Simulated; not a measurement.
The cost of calculations on C2BF2

C2BF2 has 5 atoms, and is taken here as neutral and with spin multiplicity 2. A run at the CCSD(T)/def2-SVP level (70 basis functions) took 17 s, on 1 thread of an AMD EPYC 7R43 (Zen 3). Every run below took under a minute.

Neighbour distances: B–F 1.32 Å, C–C 1.22 Å, B–C 1.53 Å. Single points, run with an electronic-structure code. Settings: def2-SVP (70 functions); unrestricted. Hardware for each run: 1 thread of an AMD EPYC 7R43 (Zen 3).

Method   Energy (hartree)  Correlation energy (hartree)  Wall time  Notes
PBE      −300.13754        –                             4.2 s
SVWN5    −298.22121        –                             1.5 s
r²SCAN   −300.31730        –                             6.6 s
HF       −299.05070        –                             2.8 s
B3LYP    −300.46428        –                             4.2 s
PBE0-D4  −300.14543        –                             3.3 s
ωB97M-V  −300.37899        –                             15 s
B2PLYP   −300.21395        –                             5.1 s      5 frozen orbitals
MP2      −299.67383        −0.62312                      5.1 s      5 frozen orbitals
RPA@PBE  −299.98452        −0.99071                      7.8 s      5 frozen orbitals
CCSD(T)  −299.73449        −0.68379                      17 s       5 frozen orbitals

No ratio to PBE is drawn for the higher levels, because of different settings or searches for a lower state. ⟨S²⟩ of the unrestricted determinant reaches 1.23, against 0.75 for a pure spin state. MP2 gives 91 % of the correlation energy of CCSD(T).

The CCSD(T) run was launched with:
    dft run molecule.yaml --threads 1 --pin off --max-ram 3480MiB --events-out events.jsonl --progress --plain --runs-dir runs

Each time is the wall time of a single run on a host shared with other jobs, which makes it rough. The times of the program are those of a development build of December 2026. Unless noted, its times include a search for a lower state from other starts. The results hold for the settings shown, and need not be converged.
